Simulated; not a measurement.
MgY2Se4: results and run times by method

The system is a crystal of composition MgY2Se4. A run at the r²SCAN level (14 atoms, 4×4×4 k mesh) finished in 67 s, on 1 thread of an Arm Neoverse V2. Every run below took under five minutes.

Cell: 14 atoms, space group Fd-3m, edges of 8.228 Å, angles of 60°, 28.13 Å³ per atom. Single points with forces, stress, populations and field gradients, run with an electronic-structure code. Settings: a 4×4×4 k mesh; no spin polarisation. Each run used 1 thread of an Arm Neoverse V2.

Method  Basis        Gap (eV)  Pressure (GPa)  Largest force (eV/Å)  Wall time  Notes
PBE     PAW, 420 eV  1.32      0.7             0.020                 29 s
r²SCAN  PAW, 500 eV  1.82      0.0             0.042                 67 s       also fields on a grid

No ratio is drawn from the two times, since the runs differ in settings.

The r²SCAN run was launched with:
    dft run input.yaml --threads 1 --pin off --max-ram 2560MiB --backend cpu --events-out ev --progress --plain --runs-dir out

Each time is the wall time of a single run on a shared host, where other jobs can slow it. The times of the program are those of a development build of December 2026. Gaps are read on the k mesh, which can miss the band edges. Results belong to these settings; their convergence is not shown here.
